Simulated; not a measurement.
# Timings for CH6AlSi: PBE, CCSD(T) and more

CH6AlSi has 9 atoms, and is taken here with a charge of −1 and with spin multiplicity 1. A run at the CCSD(T)/def2-TZVPPD level (235 basis functions) finished in 99 s, on 2 threads of an Arm Neoverse V1.

Neighbour distances: Al–C 1.85 Å, Si–H 1.48 to 1.51 Å, C–H 1.10 Å. No bond of normal length joins CH2Al and SiH4, which come within 2.63 Å. Single points, computed with an electronic-structure code. Settings: def2-TZVPPD (235 functions). Hardware for each run: 2 threads of an Arm Neoverse V1.

| Method | Energy (hartree) | Correlation energy (hartree) | HOMO–LUMO gap (eV) | Wall time | Notes |
| --- | --- | --- | --- | --- | --- |
| PBE-D4 | −573.25781 | – | – | 4.1 s |  |
| r²SCAN-D4 | −573.51735 | – | – | 7.5 s |  |
| B3LYP-D4 | −573.67116 | – | – | 6.0 s |  |
| PBE0-D4 | −573.31277 | – | 3.14 | 5.5 s |  |
| ωB97M-V | −573.52342 | – | – | 17 s |  |
| CCSD(T) | −572.62689 | −0.47755 | – | 99 s | 11 frozen orbitals |

On like hardware and at like settings, r²SCAN-D4 took about 1.8 times as long as PBE-D4, ωB97M-V about 4.1 times and CCSD(T) about 24 times.

The CCSD(T) run was launched with `dft run in.yaml --threads 2 --pin off --events-out ev --progress --plain --max-ram 4352MiB`.

Each time is the wall time of a single run on a host shared with other jobs, which makes it rough. The times of the program are those of a development build of December 2026. Unless noted, its times include a search for a lower state from other starts. Results belong to these settings; their convergence is not shown here.
